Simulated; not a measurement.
# Timings for SrCd3S4: PBE and r²SCAN

The system is a crystal of composition SrCd3S4. A run at the r²SCAN level (8 atoms, 4×4×4 k mesh) took 8.0 s, on 2 threads of an Arm Neoverse V2. Every run below took under ten seconds.

Cell: 8 atoms, space group Pm-3m, edges of 5.622 Å, angles of 90°, 22.21 Å³ per atom. Single points with forces, stress and bands on a path, run with an electronic-structure code. Settings: a 4×4×4 k mesh; no spin polarisation. Hardware for each run: 2 threads of an Arm Neoverse V2.

| Method | Basis | Gap (eV) | Pressure (GPa) | Wall time |
| --- | --- | --- | --- | --- |
| PBE | PAW, 420 eV | 0.14 | 1.3 | 3.2 s |
| r²SCAN | PAW, 500 eV | 0.62 | 0.0 | 8.0 s |

No cost ratio is given, since the runs differ in settings.

The r²SCAN run was launched with `dft run input.yaml --threads 2 --pin off --max-ram 3686MiB --backend cpu --events-out ev --progress --plain --runs-dir out`.

Times are wall-clock times, each measured once on a shared host, where other jobs can slow it. The program was a development build of December 2026, and later builds may differ in speed. Gaps are read on the k mesh, which can miss the band edges. The results hold for the settings shown, and need not be converged.
